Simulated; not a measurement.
# The cost of calculations on LiSi2H2O

LiSi2H2O has 6 atoms, and is taken here as neutral and with spin multiplicity 2. A run at the CCSD(T)/def2-TZVPP level (162 basis functions) needed 85 s, on 2 threads of an Arm Neoverse V2. Every run below took under five minutes.

Neighbour distances include: Si–Si 2.28 Å, Si–O 1.57 Å, Li–Si 2.58 to 2.63 Å, Li–O 1.78 Å. Single points, computed with an electronic-structure code. Settings: def2-TZVPP (162 functions); unrestricted. Hardware for each run: 2 threads of an Arm Neoverse V2.

| Method | Energy (hartree) | Correlation energy (hartree) | Wall time | Notes |
| --- | --- | --- | --- | --- |
| PBE-D4 | −662.61298 | – | 4.3 s |  |
| r²SCAN-D4 | −662.91350 | – | 9.5 s |  |
| B3LYP-D4 | −663.06060 | – | 4.6 s |  |
| PBE0-D4 | −662.66385 | – | 5.5 s |  |
| ωB97M-V | −662.93058 | – | 18 s |  |
| CCSD(T) | −661.96093 | −0.54738 | 85 s | 11 frozen orbitals |

No ratio to PBE-D4 is drawn for the higher levels, because of different settings or searches for a lower state.

The CCSD(T) run was launched with `dft run in.yaml --threads 2 --pin off --events-out ev --progress --plain --max-ram 4352MiB`.

Each time is the wall time of a single run on a host shared with other jobs, which makes it rough. The times of the program are those of a development build of December 2026. Unless noted, its times include a search for a lower state from other starts. Results belong to these settings; their convergence is not shown here.
